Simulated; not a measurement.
How long does r²SCAN take for C3H4Ca?

C3H4Ca has 8 atoms, and is taken here as neutral and with spin multiplicity 1. A run at the r²SCAN-D4/def2-SVP level (86 basis functions) finished in 2.7 s, on 2 threads of an Intel Xeon at 2.5 GHz (Skylake/Cascade Lake). Every run below took under ten seconds.

Neighbour distances: Ca–C 2.32 to 2.59 Å, C–C 1.21 to 1.42 Å, Ca–H 1.78 Å, C–H 1.06 to 1.10 Å. Single points, computed with an electronic-structure code. Each one ran with 2 threads of an Intel Xeon at 2.5 GHz (Skylake/Cascade Lake).

Method     Basis                    Energy (hartree)  HOMO–LUMO gap (eV)  Wall time  Notes
r²SCAN-D4  def2-SVP (86 functions)  −793.91736        3.22                2.7 s      no search from other starts
HF         STO-3G (32 functions)    −784.30331        –                   0.39 s

No cost ratio is given, since the runs differ in settings.

The r²SCAN-D4/def2-SVP run was launched with:
    dft run input.yaml --threads 2 --pin off --max-ram 4350MiB --events-out events.jsonl --progress --plain --runs-dir runs

Times are wall-clock times, each measured once on a host shared with other jobs, which makes it rough. The program was a development build of December 2026, and later builds may differ in speed. Unless noted, its times include a search for a lower state from other starts. Results belong to these settings; their convergence is not shown here.
